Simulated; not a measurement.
C4H7F3: results and run times by method

C4H7F3 (SMILES FCCCC(F)F) has 14 atoms, and is taken here as neutral and with spin multiplicity 1. A run at the CCSD(T)/def2-SVP level (133 basis functions) took 27 s, on 4 threads of an Arm Neoverse V2. Every run below took under a minute.

Neighbour distances: C–F 1.36 to 1.39 Å, C–C 1.51 to 1.52 Å, C–H 1.09 to 1.10 Å. Single points, run with an electronic-structure code. Hardware for each run: 4 threads of an Arm Neoverse V2.

Method     Basis                       Energy (hartree)  Correlation energy (hartree)  HOMO–LUMO gap (eV)  Dipole (D)  Wall time  Notes
BLYP-D4    def2-TZVPP (315 functions)  −456.27611        –                             7.78                –           2.9 s
revPBE-D4  def2-TZVPP (315 functions)  −456.24152        –                             7.85                –           2.9 s
B97M-V     def2-TZVPP (315 functions)  −456.26015        –                             8.55                –           14 s
r²SCAN-D4  def2-TZVPP (315 functions)  −456.14880        –                             8.96                3.24        7.5 s      also forces
HSE06-D4   def2-TZVPP (315 functions)  −455.87619        –                             9.56                –           5.0 s
PBE0-D4    def2-TZVPP (315 functions)  −455.89819        –                             10.34               –           4.6 s
ωB97X-V    def2-TZVPP (315 functions)  −456.22536        –                             14.70               –           12 s
PBE-QIDH   def2-TZVPP (315 functions)  −455.83416        –                             –                   –           10 s       7 frozen orbitals
MP2        def2-TZVPP (315 functions)  −455.48545        −1.42498                      –                   –           6.5 s      7 frozen orbitals
RPA@PBE    def2-TZVPP (315 functions)  −456.21681        −2.23637                      –                   –           11 s       7 frozen orbitals
CCSD(T)    def2-SVP (133 functions)    −454.70121        −1.18782                      –                   –           27 s       7 frozen orbitals

On like hardware and at like settings, PBE-QIDH/def2-TZVPP took about 3.4 times as long as BLYP-D4/def2-TZVPP, MP2/def2-TZVPP about 2.2 times and RPA@PBE/def2-TZVPP about 3.6 times. No ratio to BLYP-D4/def2-TZVPP is drawn for r²SCAN-D4/def2-TZVPP or CCSD(T)/def2-SVP, since the runs differ in settings.

The CCSD(T)/def2-SVP run was launched with:
    dft run in.yaml --threads 4 --pin off --events-out ev --progress --plain --max-ram 11315MiB

Each time is the wall time of a single run on a shared host, where other jobs can slow it. The program was a development build of December 2026, and later builds may differ in speed. Unless noted, its times include a search for a lower state from other starts. Results belong to these settings; their convergence is not shown here.
